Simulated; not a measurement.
# The cost of calculations on Ti36SiO71

The system is a supercell of composition Ti36SiO71 with a charge of −2 per cell. A run at the HSE06 level (108 atoms, 1×1×1 shifted k mesh) needed 47 s, on one NVIDIA GB200 GPU and 8 threads of an Arm Neoverse V2. Every run below took under a minute.

Cell: 108 atoms, edges of 11.311, 11.311 and 9.548 Å, angles of 90°, 11.31 Å³ per atom. Single points with forces, populations and analysis of states, computed with an electronic-structure code. Settings: a 1×1×1 shifted k mesh; no spin polarisation; symmetry off. Each run used one NVIDIA GB200 GPU and 8 threads of an Arm Neoverse V2.
- r²SCAN (plane waves to 500 eV with PAW): 4.9 s; gap 0.11 eV, largest force 0.286 eV/Å
- HSE06 (plane waves to 420 eV with PAW): 47 s; gap 0.32 eV, largest force 0.350 eV/Å

No ratio is drawn from the two times, since the runs differ in settings. At one k point in this cell, the results of HSE06 may be off.

The HSE06 run was launched with `dft run in.yaml --threads 8 --pin off --max-ram 118750MiB --runs-dir r --events-out ev --progress --plain --backend cuda --devices 0, --max-vram 170GiB`.

Each time is the wall time of a single run on a host shared with other jobs, which makes it rough. Other jobs may have used the GPU too. The program was a development build of December 2026, and later builds may differ in speed. Gaps lie between the cell's highest filled and lowest empty level on the k mesh. The results hold for the settings shown, and need not be converged.
